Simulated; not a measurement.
# BSi2H6OF at 2 levels of theory: results, times and hardware

BSi2H6OF (SMILES BO[SiH2][SiH2]F) has 11 atoms, and is taken here as neutral and with spin multiplicity 1. A run at the r²SCAN-D4/def2-SVP level (108 basis functions) finished in 1.8 s, on 2 threads of an Intel Xeon Platinum 8259CL (Cascade Lake). Every run below took under ten seconds.

Neighbour distances include: Si–Si 2.30 Å, Si–F 1.62 Å, Si–O 1.62 Å, B–O 1.31 Å. Single points, run with an electronic-structure code. Hardware for each run: 2 threads of an Intel Xeon Platinum 8259CL (Cascade Lake).
- r²SCAN-D4 (def2-SVP, 108 functions; no search from other starts): 1.8 s; energy −782.11005 hartree, HOMO–LUMO gap 5.51 eV
- HF (STO-3G, 39 functions): 0.28 s; energy −771.04046 hartree

No cost ratio is given, since the runs differ in settings.

The r²SCAN-D4/def2-SVP run was launched with `dft run input.yaml --threads 2 --pin off --max-ram 4350MiB --events-out events.jsonl --progress --plain --runs-dir runs`.

Times are wall-clock times, each measured once on a host shared with other jobs, which makes it rough. The times of the program are those of a development build of December 2026. Unless noted, its times include a search for a lower state from other starts. The results hold for the settings shown, and need not be converged.
